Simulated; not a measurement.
# SiH3OClF2 at 12 levels of theory: results, times and hardware

SiH3OClF2 has 8 atoms, and is taken here as neutral and with spin multiplicity 1. A run at the CCSD(T)/def2-TZVPP level (219 basis functions) needed 1.9 min, on 4 threads of an Arm Neoverse V1. Every run below took under five minutes.

Neighbour distances include: Si–Cl 2.53 Å, Si–F 1.58 to 1.61 Å, Si–O 1.76 Å, Si–H 1.46 Å. The geometry comes from a search for a transition state. Single points, run with an electronic-structure code. Each run used 4 threads of an Arm Neoverse V1.

| Method | Basis | Energy (hartree) | Correlation energy (hartree) | HOMO–LUMO gap (eV) | Wall time | Notes |
| --- | --- | --- | --- | --- | --- | --- |
| LDA | def2-TZVPP (219 functions) | −1022.27175 | – | – | 1.7 s |  |
| PBE-D4 | def2-TZVPP (219 functions) | −1026.11973 | – | – | 2.4 s |  |
| B97M-V | def2-TZVPP (219 functions) | −1026.43080 | – | – | 6.5 s |  |
| r²SCAN-D4 | def2-TZVPP (219 functions) | −1026.55487 | – | – | 4.3 s |  |
| HF | STO-3G (36 functions) | −1011.88056 | – | – | 0.15 s |  |
| B3LYP-D4 | def2-TZVPP (219 functions) | −1026.76811 | – | – | 3.3 s |  |
| PBE0-D4 | def2-TZVPP (219 functions) | −1026.18287 | – | 8.12 | 3.6 s |  |
| ωB97M-V | def2-TZVPP (219 functions) | −1026.61004 | – | – | 8.5 s |  |
| B2PLYP | def2-TZVPP (219 functions) | −1026.32238 | – | – | 6.0 s | 13 frozen orbitals |
| MP2 | def2-QZVPP (401 functions) | −1025.44337 | −1.18187 | – | 22 s | 13 frozen orbitals |
| RPA@PBE | def2-TZVPP (219 functions) | −1025.82400 | −1.66762 | – | 5.5 s | 13 frozen orbitals |
| CCSD(T) | def2-TZVPP (219 functions) | −1025.36747 | −1.14186 | – | 1.9 min | 13 frozen orbitals |

On like hardware and at like settings, B2PLYP/def2-TZVPP took about 2.5 times as long as PBE-D4/def2-TZVPP, RPA@PBE/def2-TZVPP about 2.3 times and CCSD(T)/def2-TZVPP about 49 times. No ratio to PBE-D4/def2-TZVPP is drawn for MP2/def2-QZVPP, since the runs differ in settings.

The CCSD(T)/def2-TZVPP run was launched with `dft run in.yaml --threads 4 --pin off --events-out ev --progress --plain --max-ram 9574MiB`.

Each time is the wall time of a single run on a shared host, where other jobs can slow it. The times of the program are those of a development build of December 2026. Unless noted, its times include a search for a lower state from other starts. The results hold for the settings shown, and need not be converged.
